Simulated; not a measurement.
# BSiHO at 11 levels of theory: results, times and hardware

BSiHO has 4 atoms, and is taken here with a charge of +1 and with spin multiplicity 2. A run at the CCSDT(Q)/cc-pVDZ level (51 basis functions) finished in 1.7 min, on 1 thread of an Arm Neoverse V1. Every run below took under five minutes.

Neighbour distances: Si–O 1.52 Å, B–Si 1.96 Å, Si–H 1.49 Å. Single points, computed with an electronic-structure code. Settings: cc-pVDZ (51 functions). Each one ran with 1 thread of an Arm Neoverse V1.

| Method | Energy (hartree) | Correlation energy (hartree) | Wall time | Notes |
| --- | --- | --- | --- | --- |
| PBE | −389.39257 | – | 11 s | unrestricted |
| r²SCAN | −389.57562 | – | 16 s | unrestricted; also forces |
| HF | −388.60150 | – | 4.0 s | unrestricted |
| B3LYP | −389.67437 | – | 3.2 s | unrestricted |
| CAM-B3LYP | −389.60478 | – | 3.6 s | unrestricted |
| r²SCANh | −389.56423 | – | 8.0 s | unrestricted |
| B2PLYP | −389.44225 | – | 7.5 s | 7 frozen orbitals; unrestricted |
| MP2 | −388.84239 | −0.24089 | 4.7 s | 7 frozen orbitals; unrestricted |
| RPA@PBE | −389.09406 | −0.56089 | 12 s | 7 frozen orbitals; unrestricted |
| BCCD(T) | −388.93956 | −0.35684 | 17 s | 7 frozen orbitals; restricted open-shell |
| CCSDT(Q) | −388.94347 | −0.36074 | 1.7 min | 7 frozen orbitals; restricted open-shell |

No ratio to PBE is drawn for the higher levels, because of different settings or searches for a lower state. ⟨S²⟩ of the unrestricted determinant reaches 1.74, against 0.75 for a pure spin state. The T1 diagnostic reaches 0.060, so coupled cluster is less dependable here than usual.

The CCSDT(Q) run was launched with `dft run in.yaml --threads 1 --pin off --events-out ev --progress --plain --max-ram 2393MiB`.

Each time is the wall time of a single run on a shared host, where other jobs can slow it. The program was a development build of December 2026, and later builds may differ in speed. Unless noted, its times include a search for a lower state from other starts. Results belong to these settings; their convergence is not shown here.
